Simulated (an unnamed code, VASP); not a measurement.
# The cost of calculations on HfO2

The system is a crystal of composition HfO2. A run at the G₀W₀@PBE level (12 atoms, 2×2×2 k mesh) finished in 39 s in the unnamed code, on one NVIDIA H100 GPU and 2 threads of an AMD EPYC 7R13 (Zen 3).

Cell: 12 atoms, space group P2_1/c, edges of 5.118, 5.186 and 5.284 Å, angles of 90°, 99.4° and 90°, 11.53 Å³ per atom. Single points, run with the unnamed code. Settings: no spin polarisation.

| Method | Basis | k mesh | Gap (eV) | Pressure (GPa) | Largest force (eV/Å) | Wall time | Hardware | Notes |
| --- | --- | --- | --- | --- | --- | --- | --- | --- |
| PBE | PAW, 420 eV | 2×2×2 | 4.15 | 5.9 | 0.481 | 3.6 s | 4 threads, Intel Xeon at 2.5 GHz (Skylake/Cascade Lake) | also forces and stress |
| r²SCAN | PAW, 500 eV | 4×4×4 | 4.66 | 0.3 | 0.461 | 9.3 s | 8 threads, Arm Neoverse V1 | also forces and stress |
| HSE06 | PAW, 420 eV | 4×4×4 | 5.76 | 0.3 | 0.428 | 2.0 min | 1 × NVIDIA H100 + 2 threads, AMD EPYC 7R13 (Zen 3) | also forces, stress, bands on a path and fields on a grid |
| PBE0 | PAW, 420 eV | 4×4×4 | 6.53 | 0.4 | 0.429 | 98 s | 1 × NVIDIA H100 + 2 threads, AMD EPYC 7R13 (Zen 3) | also forces, stress, bands on a path and fields on a grid |
| G₀W₀@PBE | PAW, 420 eV | 2×2×2 | 5.60 | – | – | 39 s | 1 × NVIDIA H100 + 2 threads, AMD EPYC 7R13 (Zen 3) | 268 empty bands; screening to 90 eV; contour deformation |

No ratio to PBE is drawn for the higher levels, since the runs differ in hardware and settings. The 5.60 eV of G₀W₀@PBE is a quasiparticle gap; its starting point has 4.15 eV.

The starting cell is the same as above. Relaxations of cell and atoms, computed with VASP 6.6.1. Settings: plane waves to 600 eV with PAW (Hf_pv, O); a 6×6×6 k mesh; no spin polarisation. Hardware for each run: 4 MPI ranks on an AMD EPYC 9R45 (Zen 5).

| Method | Relaxed volume (Å³/atom) | Gap (eV) |
| --- | --- | --- |
| PBEsol | 11.27 | 3.96 |
| r²SCAN | 11.37 | 4.60 |

The cell relaxes to 11.37 Å³ per atom with r²SCAN, against 11.27 with PBEsol.

The r²SCAN (VASP) run was launched with `mpirun -np 4 vasp_std > vasp.out`.

Each time is the wall time of a single run on a shared host, where other jobs can slow it. Other jobs may have used the GPU too. The unnamed code was a development build of December 2026, and later builds may differ in speed. Gaps are read on the k mesh, which can miss the band edges. Results belong to these settings; their convergence is not shown here.
